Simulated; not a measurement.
# The cost of calculations on C4H7AlO2

C4H7AlO2 (SMILES CC1=C[O][AlH2-][O+]=C1) has 14 atoms, and is taken here as neutral and with spin multiplicity 1. A run at the CCSD(T)/def2-SVP level (137 basis functions) needed 23 s, on 4 threads of an Arm Neoverse V1.

Neighbour distances include: Al–O 1.87 Å, C–O 1.27 Å, C–C 1.41 to 1.51 Å, Al–H 1.59 Å. Single points, run with an electronic-structure code. Each run used 4 threads of an Arm Neoverse V1.

| Method | Basis | Energy (hartree) | Correlation energy (hartree) | Wall time | Notes |
| --- | --- | --- | --- | --- | --- |
| MP2 | def2-TZVPP (326 functions) | −548.57766 | −1.18703 | 8.1 s | 11 frozen orbitals |
| CCSD(T) | def2-SVP (137 functions) | −547.99890 | −1.04357 | 23 s | 11 frozen orbitals |

No cost ratio is given, since the runs differ in settings.

Another geometry was used too. Neighbour distances include: Al–O 1.82 Å, C–O 1.27 Å, C–C 1.39 to 1.50 Å, Al–H 1.54 Å. Single point, run with an electronic-structure code. Settings: def2-SVP (137 functions); no search from other starts. r²SCAN-D4 took 2.1 s on 4 threads of an Arm Neoverse V1. Result: energy −549.08208 hartree.

The CCSD(T)/def2-SVP run was launched with `dft run input.yaml --threads 4 --pin off --max-ram 7830MiB --events-out events.jsonl --progress --plain --runs-dir runs`.

Each time is the wall time of a single run on a shared host, where other jobs can slow it. The program was a development build of December 2026, and later builds may differ in speed. Unless noted, its times include a search for a lower state from other starts. The results hold for the settings shown, and need not be converged.
